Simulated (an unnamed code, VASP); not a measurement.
# KSnBr5: results and run times by method

The system is a crystal of composition KSnBr5. A relaxation of cell and atoms at the r²SCAN+rVV10 level (7 atoms, 6×6×4 k mesh) needed 82 s in the unnamed code, on 4 threads of an Arm Neoverse V1.

Starting cell: 7 atoms, space group P4/mmm, edges of 4.974, 4.974 and 7.952 Å, angles of 90°, 28.11 Å³ per atom. Relaxation of cell and atoms, computed with the unnamed code. Settings: plane waves to 500 eV with PAW; a 6×6×4 k mesh; no spin polarisation. r²SCAN+rVV10 took 82 s on 4 threads of an Arm Neoverse V1. Result: relaxed volume 28.56 Å³/atom, no gap.

The cell is the same as at the start above. Single point with forces and stress, computed with VASP 6.6.1. Settings: plane waves to 500 eV with PAW (Br, K_sv, Sn_d); a 4×4×2 k mesh; no spin polarisation; PBEsol. Result: no gap, pressure 0.1 GPa, largest force 0.005 eV/Å.

The r²SCAN+rVV10 run was launched with `dft run input.yaml --threads 4 --pin off --max-ram 4608MiB --backend cpu --events-out ev --progress --plain --runs-dir out`.

Each time is the wall time of a single run on a shared host, where other jobs can slow it. The times of the unnamed code are those of a development build of December 2026. The results hold for the settings shown, and need not be converged.
